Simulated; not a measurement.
# Timings for La2Cu2In: PBE and r²SCAN

The system is a crystal of composition La2Cu2In. A run at the r²SCAN level (5 atoms, 8×8×8 k mesh) finished in 2.6 min, on 1 thread of an Intel Xeon at 2.5 GHz (Skylake/Cascade Lake). Every run below took under five minutes.

Starting cell: 5 atoms, space group Immm, edges of 5.757 Å, angles of 138.6°, 119° and 76.4°, 21.51 Å³ per atom. Relaxation of cell and atoms, computed with an electronic-structure code. Settings: plane waves to 420 eV with PAW; a 5×5×5 k mesh; no spin polarisation. PBE took 3.0 min on 1 thread of an Intel Xeon at 2.5 GHz (Skylake/Cascade Lake). Result: relaxed volume 24.27 Å³/atom, no gap.

Another cell: 5 atoms, space group Immm, edges of 5.767 Å, angles of 133.1°, 116.1° and 82.9°, 24.20 Å³ per atom. Single point with forces and stress, run with an electronic-structure code. Settings: plane waves to 500 eV with PAW; an 8×8×8 k mesh; no spin polarisation. r²SCAN took 2.6 min on 1 thread of an Intel Xeon at 2.5 GHz (Skylake/Cascade Lake). Result: no gap, pressure −0.8 GPa, largest force 0.058 eV/Å.

The r²SCAN run was launched with `dft run input.yaml --threads 1 --pin off --max-ram 2560MiB --backend cpu --events-out ev --progress --plain --runs-dir out`.

Each time is the wall time of a single run on a host shared with other jobs, which makes it rough. The program was a development build of December 2026, and later builds may differ in speed. Results belong to these settings; their convergence is not shown here.
